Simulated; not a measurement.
# RuTe2: results and run times by method

The system is a crystal of composition RuTe2. A relaxation of cell and atoms at the r²SCAN level (3 atoms, 6×6×2 k mesh) finished in 1.9 min, on 1 thread of an Arm Neoverse V2. Every run below took under five minutes.

Starting cell: 3 atoms, space group P-6m2, edges of 3.516, 3.516 and 17.301 Å, angles of 90°, 90° and 120°, 61.74 Å³ per atom. Relaxation of cell and atoms, computed with an electronic-structure code. Settings: plane waves to 500 eV with PAW; a 6×6×2 k mesh; no spin polarisation. r²SCAN took 1.9 min on 1 thread of an Arm Neoverse V2. Result: relaxed volume 67.19 Å³/atom, no gap.

Starting cell: 3 atoms, space group P-6m2, edges of 3.447, 3.447 and 17.304 Å, angles of 90°, 90° and 120°, 59.34 Å³ per atom. Relaxation of cell and atoms, run with an electronic-structure code. Settings: plane waves to 420 eV with PAW; a 12×12×4 k mesh; no spin polarisation. PBEsol took 1.9 min on 1 thread of an Intel Xeon Platinum 8375C (Ice Lake). Result: relaxed volume 65.61 Å³/atom, no gap.

The r²SCAN run was launched with `dft run input.yaml --threads 1 --pin off --max-ram 2560MiB --backend cpu --events-out ev --progress --plain --runs-dir out`.

Times are wall-clock times, each measured once on a shared host, where other jobs can slow it. The program was a development build of December 2026, and later builds may differ in speed. Results belong to these settings; their convergence is not shown here.
